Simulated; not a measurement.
# SiNH3OF2: results and run times by method

SiNH3OF2 (SMILES NO[SiH](F)F) has 8 atoms, and is taken here as neutral and with spin multiplicity 1. A run at the CCSD(T)/def2-SVP level (89 basis functions) finished in 4.5 s, on 1 thread of an AMD EPYC 9R45 (Zen 5).

Neighbour distances include: Si–F 1.61 Å, Si–O 1.66 Å, N–O 1.45 Å, Si–H 1.47 Å. Single points, run with an electronic-structure code. Each run used 1 thread of an AMD EPYC 9R45 (Zen 5).
- MP2 (def2-TZVPP, 208 functions; 9 frozen orbitals): 3.9 s; energy −620.22164 hartree, correlation energy −1.06582 hartree
- CCSD(T) (def2-SVP, 89 functions; 9 frozen orbitals): 4.5 s; energy −619.47718 hartree, correlation energy −0.86101 hartree

No ratio is drawn from the two times, since the runs differ in settings.

Another geometry was used too. Neighbour distances include: Si–F 1.59 to 1.60 Å, Si–O 1.61 Å, N–O 1.43 Å, Si–H 1.43 Å. Single point, run with an electronic-structure code. Settings: def2-SVP (89 functions); no search from other starts. r²SCAN-D4 took 0.90 s on 1 thread of an AMD EPYC 9R45 (Zen 5). Result: energy −620.52354 hartree, HOMO–LUMO gap 6.54 eV.

The CCSD(T)/def2-SVP run was launched with `dft run input.yaml --threads 1 --pin off --max-ram 2610MiB --events-out events.jsonl --progress --plain --runs-dir runs`.

Each time is the wall time of a single run on a host shared with other jobs, which makes it rough. The program was a development build of December 2026, and later builds may differ in speed. Unless noted, its times include a search for a lower state from other starts. Results belong to these settings; their convergence is not shown here.
